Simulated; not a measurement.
How long does CCSD(T) take for CH3BCl?

CH3BCl has 6 atoms, and is taken here as neutral and with spin multiplicity 2. A run at the CCSD(T)/def2-TZVPP level (146 basis functions) took 2.3 min, on 2 threads of an AMD EPYC 7R43 (Zen 3). Every run below took under five minutes.

Neighbour distances: C–Cl 1.74 Å, B–C 1.39 Å, C–H 1.08 Å, B–H 1.17 Å. No bond of normal length joins CH2BCl and H, which come within 3.43 Å. Single points, run with an electronic-structure code. Settings: def2-TZVPP (146 functions); unrestricted. Each run used 2 threads of an AMD EPYC 7R43 (Zen 3).

Method     Energy (hartree)  Correlation energy (hartree)  Wall time  Notes
PBE-D4     −524.52699        –                             6.5 s
r²SCAN-D4  −524.73377        –                             18 s
B3LYP-D4   −524.83898        –                             14 s
PBE0-D4    −524.57294        –                             13 s
ωB97M-V    −524.74812        –                             24 s
CCSD(T)    −524.16002        −0.49306                      2.3 min    7 frozen orbitals

No ratio to PBE-D4 is drawn for the higher levels, because of different settings or searches for a lower state.

The CCSD(T) run was launched with:
    dft run in.yaml --threads 2 --pin off --events-out ev --progress --plain --max-ram 4352MiB

Times are wall-clock times, each measured once on a shared host, where other jobs can slow it. The times of the program are those of a development build of December 2026. Unless noted, its times include a search for a lower state from other starts. The results hold for the settings shown, and need not be converged.
